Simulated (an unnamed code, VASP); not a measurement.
# The cost of calculations on ZrSiS

The system is a crystal of composition ZrSiS. A run at the HSE06 level (6 atoms, 10×10×6 k mesh) took 14 min in the unnamed code, on 4 threads of an Intel Xeon at 2.7 GHz.

Cell: 6 atoms, space group P4/nmm, edges of 3.518, 3.518 and 8.032 Å, angles of 90°, 16.57 Å³ per atom. Single points with forces and stress, computed with the unnamed code. Settings: plane waves to 420 eV with PAW; no spin polarisation.

| Method | k mesh | Gap (eV) | Pressure (GPa) | Largest force (eV/Å) | Wall time | Hardware | Notes |
| --- | --- | --- | --- | --- | --- | --- | --- |
| PBEsol | 10×10×5 | none | 0.0 | 0.003 | 15 s | 1 thread, Intel Xeon at 2.7 GHz |  |
| HF | 8×8×4 | none | 13.8 | 0.381 | 4.3 min | 4 threads, Intel Xeon at 2.7 GHz |  |
| HSE06 | 10×10×6 | none | 2.2 | 0.074 | 14 min | 4 threads, Intel Xeon at 2.7 GHz | also bands on a path |
| PBE0 | 8×8×4 | none | 2.2 | 0.128 | 1.8 min | 4 threads, Arm Neoverse V1 |  |

No ratio to PBEsol is drawn for HSE06 or PBE0, since the runs differ in hardware and settings.

Starting cell: 6 atoms, space group P4/nmm, edges of 3.506, 3.506 and 8.087 Å, angles of 90°, 16.56 Å³ per atom. Relaxation of cell and atoms, computed with VASP 6.6.1. Settings: plane waves to 550 eV with PAW (S, Si, Zr_sv); a 5×5×3 k mesh; no spin polarisation; r²SCAN+U (U = 2 eV on Zr). Result: relaxed volume 17.43 Å³/atom, no gap.

r²SCAN+U includes a first relaxation with PBE.

Starting cell: 6 atoms, space group P4/nmm, edges of 3.540, 3.540 and 8.076 Å, angles of 90°, 16.87 Å³ per atom. Relaxation at fixed volume, run with the unnamed code. Settings: plane waves to 420 eV with PAW; a 6×6×4 k mesh; no spin polarisation. HSE06 took 2.2 min on 8 threads of an Intel Xeon Platinum 8488C (Sapphire Rapids). Result: no gap.

The HSE06 (single point) run was launched with `dft run input.yaml --threads 4 --pin off --max-ram 10240MiB --backend cpu --events-out ev --progress --plain --runs-dir out`.

Each time is the wall time of a single run on a shared host, where other jobs can slow it. The unnamed code was a development build of December 2026, and later builds may differ in speed. The results hold for the settings shown, and need not be converged.
